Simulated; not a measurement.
# Timings for Ca3O3: PBE, CCSD(T) and more

Ca3O3 has 6 atoms, and is taken here as neutral and with spin multiplicity 1. A run at the CCSD(T)/def2-TZVPP level (201 basis functions) needed 2.6 min, on 4 threads of an Arm Neoverse V2, building on an earlier run.

Neighbour distances: Ca–Ca 3.12 to 4.17 Å, Ca–O 1.98 to 2.36 Å. Single points, computed with an electronic-structure code. Settings: no search from other starts. Each one ran with 4 threads of an Arm Neoverse V2.

| Method | Basis | Energy (hartree) | Correlation energy (hartree) | HOMO–LUMO gap (eV) | Dipole (D) | Wall time | Notes |
| --- | --- | --- | --- | --- | --- | --- | --- |
| PBE-D4 | def2-TZVP (201 functions) | −2257.89987 | – | 1.73 | – | 2.4 s | started from an earlier run |
| revPBE-D4 | def2-TZVP (201 functions) | −2258.41004 | – | 1.67 | – | 2.3 s | started from an earlier run |
| r²SCAN-D4 | def2-TZVP (201 functions) | −2258.56993 | – | 2.25 | – | 5.0 s | started from an earlier run |
| HF | 6-31G (108 functions) | −2254.87872 | – | 7.40 | – | 0.80 s |  |
| CAM-B3LYP-D4 | def2-TZVP (201 functions) | −2258.79395 | – | 5.28 | – | 4.3 s | started from an earlier run |
| HSE06-D4 | def2-TZVP (201 functions) | −2257.95898 | – | 2.72 | 8.52 | 5.5 s | started from an earlier run; also forces |
| PBE0-D4 | def2-TZVP (201 functions) | −2257.99413 | – | 3.43 | – | 3.8 s | started from an earlier run |
| MP2 | def2-TZVP (201 functions) | −2256.51076 | −1.39604 | – | – | 3.3 s | 18 frozen orbitals; started from an earlier run |
| RPA@PBE | def2-TZVP (201 functions) | −2257.07629 | −2.07954 | – | – | 6.0 s | 18 frozen orbitals; started from an earlier run |
| CCSD(T) | def2-TZVPP (201 functions) | −2256.57106 | −1.45634 | – | – | 2.6 min | 18 frozen orbitals; started from an earlier run |

No ratio to PBE-D4/def2-TZVP is drawn for the higher levels, because of different settings or a start from an earlier run.

The CCSD(T)/def2-TZVPP run was launched with `dft run in.yaml --threads 4 --pin off --events-out ev --progress --plain --max-ram 4787MiB`.

Each time is the wall time of a single run on a shared host, where other jobs can slow it. The program was a development build of December 2026, and later builds may differ in speed. The results hold for the settings shown, and need not be converged.
